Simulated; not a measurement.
# Si2NHF at 2 levels of theory: results, times and hardware

Si2NHF (SMILES F[Si]#[N+][Si-3].[H+]) has 5 atoms, and is taken here with a charge of −1 and with spin multiplicity 1. A run at the r²SCAN-D4/def2-SVPD level (99 basis functions) needed 1.3 s, on 1 thread of an Intel Xeon 6975P-C (Granite Rapids). Every run below took under ten seconds.

Neighbour distances: Si–F 1.74 Å, Si–N 1.63 to 1.68 Å. No bond of normal length joins Si2NF and H, which come within 2.19 Å. Single points, computed with an electronic-structure code. Hardware for each run: 1 thread of an Intel Xeon 6975P-C (Granite Rapids).
- r²SCAN-D4 (def2-SVPD, 99 functions; no search from other starts): 1.3 s; energy −733.80844 hartree, HOMO–LUMO gap 2.18 eV
- HF (STO-3G, 29 functions): 0.10 s; energy −723.24944 hartree

No cost ratio is given, since the runs differ in settings.

The r²SCAN-D4/def2-SVPD run was launched with `dft run input.yaml --threads 1 --pin off --max-ram 2610MiB --events-out events.jsonl --progress --plain --runs-dir runs`.

Each time is the wall time of a single run on a host shared with other jobs, which makes it rough. The times of the program are those of a development build of December 2026. Unless noted, its times include a search for a lower state from other starts. Results belong to these settings; their convergence is not shown here.
